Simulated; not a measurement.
# What PBE and PBE0 cost for B13P13H30

B13P13H30 has 56 atoms, and is taken here as neutral and with spin multiplicity 1. A run at the PBE0-D4/def2-SVP level (566 basis functions) took 5.5 s, on one NVIDIA H100 GPU and 2 threads of an AMD EPYC 7R13 (Zen 3), building on an earlier run. Every run below took under ten seconds.

Neighbour distances: B–P 1.94 to 2.00 Å, P–H 1.42 to 1.43 Å, B–H 1.21 to 1.22 Å. Single points, run with an electronic-structure code. Settings: def2-SVP (566 functions); no search from other starts; density fitting; started from an earlier run. Each one ran with one NVIDIA H100 GPU and 2 threads of an AMD EPYC 7R13 (Zen 3).

| Method | Energy (hartree) | HOMO–LUMO gap (eV) | Dipole (D) | Wall time | Notes |
| --- | --- | --- | --- | --- | --- |
| PBE-D4 | −4775.14514 | 4.26 | 8.75 | 9.0 s | also forces |
| r²SCAN-D4 | −4777.15463 | 4.68 | – | 5.5 s |  |
| PBE0-D4 | −4775.67738 | 6.09 | – | 5.5 s |  |

No ratio to PBE-D4 is drawn for r²SCAN-D4 or PBE0-D4, since the runs differ in settings.

The PBE0-D4 run was launched with `dft run in.yaml --threads 2 --pin off --events-out ev --progress --plain --max-ram 22528MiB --backend cuda --devices 0, --max-vram 18GiB`.

Each time is the wall time of a single run on a host shared with other jobs, which makes it rough. Other jobs may have used the GPU too. The program was a development build of December 2026, and later builds may differ in speed. Results belong to these settings; their convergence is not shown here.
